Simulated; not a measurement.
# The cost of calculations on CH3ClO2

CH3ClO2 (SMILES OC(O)Cl) has 7 atoms, and is taken here as neutral and with spin multiplicity 1. A run at the CCSD(T)/def2-TZVPP level (177 basis functions) needed 44 s, on 2 threads of an Arm Neoverse V2. Every run below took under a minute.

Neighbour distances: C–Cl 1.79 Å, C–O 1.37 to 1.38 Å, O–H 0.96 to 0.97 Å, C–H 1.09 Å. Single points, run with an electronic-structure code. Hardware for each run: 2 threads of an Arm Neoverse V2.

| Method | Basis | Energy (hartree) | Correlation energy (hartree) | HOMO–LUMO gap (eV) | Dipole (D) | Wall time | Notes |
| --- | --- | --- | --- | --- | --- | --- | --- |
| LDA | def2-TZVPP (177 functions) | −647.73993 | – | 6.61 | – | 0.90 s |  |
| revPBE-D4 | def2-TZVPP (177 functions) | −650.52744 | – | 6.71 | – | 1.5 s |  |
| B97M-V | def2-TZVPP (177 functions) | −650.48738 | – | 7.55 | – | 6.5 s |  |
| r²SCAN-D4 | def2-TZVPP (177 functions) | −650.53079 | – | 7.38 | 2.26 | 3.7 s | also forces |
| HSE06-D4 | def2-TZVPP (177 functions) | −650.28748 | – | 8.59 | – | 2.4 s |  |
| LC-ωPBE | def2-TZVPP (177 functions) | −650.42146 | – | 14.40 | – | 1.9 s |  |
| PBE0-D4 | def2-TZVPP (177 functions) | −650.30411 | – | 9.38 | – | 2.1 s |  |
| PBE-QIDH | def2-TZVPP (177 functions) | −650.19062 | – | – | – | 3.7 s | 8 frozen orbitals |
| MP2 | def2-QZVPP (331 functions) | −649.86274 | −0.90958 | – | – | 12 s | 8 frozen orbitals |
| RPA@PBE | def2-TZVPP (177 functions) | −650.19260 | −1.30871 | – | – | 3.2 s | 8 frozen orbitals |
| CCSD(T) | def2-TZVPP (177 functions) | −649.82940 | −0.89784 | – | – | 44 s | 8 frozen orbitals |

With matching settings and hardware, PBE-QIDH/def2-TZVPP took about 2.4 times as long as revPBE-D4/def2-TZVPP, RPA@PBE/def2-TZVPP about 2.2 times and CCSD(T)/def2-TZVPP about 29 times. No ratio to revPBE-D4/def2-TZVPP is drawn for r²SCAN-D4/def2-TZVPP or MP2/def2-QZVPP, since the runs differ in settings.

The CCSD(T)/def2-TZVPP run was launched with `dft run in.yaml --threads 2 --pin off --events-out ev --progress --plain --max-ram 4352MiB`.

Each time is the wall time of a single run on a host shared with other jobs, which makes it rough. The program was a development build of December 2026, and later builds may differ in speed. Unless noted, its times include a search for a lower state from other starts. The results hold for the settings shown, and need not be converged.
